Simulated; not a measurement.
# CH2Cl2F2Ge: results and run times by method

CH2Cl2F2Ge has 8 atoms, and is taken here as neutral and with spin multiplicity 1. A run at the r²SCAN-D4/def2-SVP level (120 basis functions) needed 1.6 s, on 2 threads of an Intel Xeon 6975P-C (Granite Rapids). Every run below took under ten seconds.

Neighbour distances: Ge–Cl 2.74 Å, Ge–F 1.84 Å, C–Cl 1.76 to 1.77 Å, C–H 1.09 Å. Single points, run with an electronic-structure code. Hardware for each run: 2 threads of an Intel Xeon 6975P-C (Granite Rapids).
- r²SCAN-D4 (def2-SVP, 120 functions; no search from other starts): 1.6 s; energy −3235.56123 hartree, HOMO–LUMO gap 5.01 eV
- HF (STO-3G, 53 functions): 0.34 s; energy −3195.51226 hartree

No ratio is drawn from the two times, since the runs differ in settings.

The r²SCAN-D4/def2-SVP run was launched with `dft run input.yaml --threads 2 --pin off --max-ram 4350MiB --events-out events.jsonl --progress --plain --runs-dir runs`.

Each time is the wall time of a single run on a host shared with other jobs, which makes it rough. The program was a development build of December 2026, and later builds may differ in speed. Unless noted, its times include a search for a lower state from other starts. Results belong to these settings; their convergence is not shown here.
